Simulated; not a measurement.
# What PBE and CCSD(T) cost for CH4BClSi

CH4BClSi has 8 atoms, and is taken here as neutral and with spin multiplicity 1. A run at the CCSD(T)/def2-TZVPP level (202 basis functions) needed 63 s, on 2 threads of an Arm Neoverse V1. Every run below took under five minutes.

Neighbour distances include: Si–Cl 2.05 Å, Si–C 1.88 Å, B–C 1.53 Å, Si–H 1.48 Å. Single points, computed with an electronic-structure code. Settings: def2-TZVPP (202 functions). Each one ran with 2 threads of an Arm Neoverse V1.
- PBE-D4: 2.6 s; energy −814.59806 hartree
- r²SCAN-D4: 5.0 s; energy −814.93381 hartree
- B3LYP-D4: 3.3 s; energy −815.09114 hartree
- PBE0-D4: 3.6 s; energy −814.67897 hartree, HOMO–LUMO gap 4.66 eV
- ωB97M-V: 11 s; energy −814.96193 hartree
- CCSD(T) (12 frozen orbitals): 63 s; energy −813.94794 hartree, correlation energy −0.63329 hartree

With matching settings and hardware, r²SCAN-D4 took about 1.9 times as long as PBE-D4, ωB97M-V about 4.2 times and CCSD(T) about 24 times.

The CCSD(T) run was launched with `dft run in.yaml --threads 2 --pin off --events-out ev --progress --plain --max-ram 4352MiB`.

Each time is the wall time of a single run on a host shared with other jobs, which makes it rough. The times of the program are those of a development build of December 2026. Unless noted, its times include a search for a lower state from other starts. The results hold for the settings shown, and need not be converged.
